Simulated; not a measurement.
# Timings for Si7N: PBE and r²SCAN

The system is a crystal of composition Si7N. A run at the r²SCAN level (16 atoms, 6×6×6 k mesh) took 20 s, on 1 thread of an AMD EPYC 9R45 (Zen 5).

Cell: 16 atoms, space group R-3m, edges of 7.698 Å, angles of 55.7°, 18.17 Å³ per atom. Single points with forces and stress, computed with an electronic-structure code. Settings: a 6×6×6 k mesh; no spin polarisation. Each one ran with 1 thread of an AMD EPYC 9R45 (Zen 5).
- PBE (plane waves to 420 eV with PAW; also bands on a path, DOS, populations and fields on a grid): 49 s; no gap, pressure 0.0 GPa, largest force 0.006 eV/Å
- r²SCAN (plane waves to 500 eV with PAW): 20 s; no gap, pressure −1.8 GPa, largest force 0.126 eV/Å

No cost ratio is given, since the runs differ in settings.

The r²SCAN run was launched with `dft run input.yaml --threads 1 --pin off --max-ram 2560MiB --backend cpu --events-out ev --progress --plain --runs-dir out`.

Each time is the wall time of a single run on a shared host, where other jobs can slow it. The times of the program are those of a development build of December 2026. The results hold for the settings shown, and need not be converged.
